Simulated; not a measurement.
# Timings for NaLa15O24: PBE, HSE06 and more

The system is a supercell of composition NaLa15O24 with a charge of −1 per cell. A run at the HSE06 level (40 atoms, 1×1×1 shifted k mesh) needed 8.2 min, on 8 threads of an Intel Xeon Platinum 8488C (Sapphire Rapids), building on an earlier run.

Cell: 40 atoms, edges of 7.881, 7.881 and 12.376 Å, angles of 90°, 90° and 120°, 16.64 Å³ per atom. Single points with forces, run with an electronic-structure code. Settings: a 1×1×1 shifted k mesh; spin-polarised; total moment held. Hardware for each run: 8 threads of an Intel Xeon Platinum 8488C (Sapphire Rapids).

| Method | Basis | Gap (eV) | Largest force (eV/Å) | Net moment (μB) | Wall time | Notes |
| --- | --- | --- | --- | --- | --- | --- |
| LDA | PAW (an earlier set), 420 eV | 0.05 | 0.228 | 1.00 | 15 s |  |
| PBE | PAW (an earlier set), 550 eV | 0.07 | 0.020 | 1.00 | 21 s |  |
| r²SCAN | PAW (an earlier set), 500 eV | 0.11 | 0.073 | 1.00 | 27 s |  |
| HSE06 | PAW (an earlier set), 420 eV | 0.51 | 0.543 | 1.00 | 8.2 min | started from an earlier run; also populations, field gradients and analysis of states |

No ratio to PBE is drawn for r²SCAN or HSE06, since the runs differ in settings. From LDA to HSE06 the gap goes from 0.05 to 0.51 eV. At one k point in this cell, the results of HSE06 may be off.

The HSE06 run was launched with `dft run input.yaml --threads 8 --pin off --max-ram 19783MiB --backend cpu --events-out ev --progress --plain --runs-dir out`.

Each time is the wall time of a single run on a host shared with other jobs, which makes it rough. The program was a development build of December 2026, and later builds may differ in speed. With spin, its times can include a search for a lower state. Gaps lie between the cell's highest filled and lowest empty level on the k mesh. The 1×1×1 mesh is coarse, and a denser one would cost more. The results hold for the settings shown, and need not be converged.
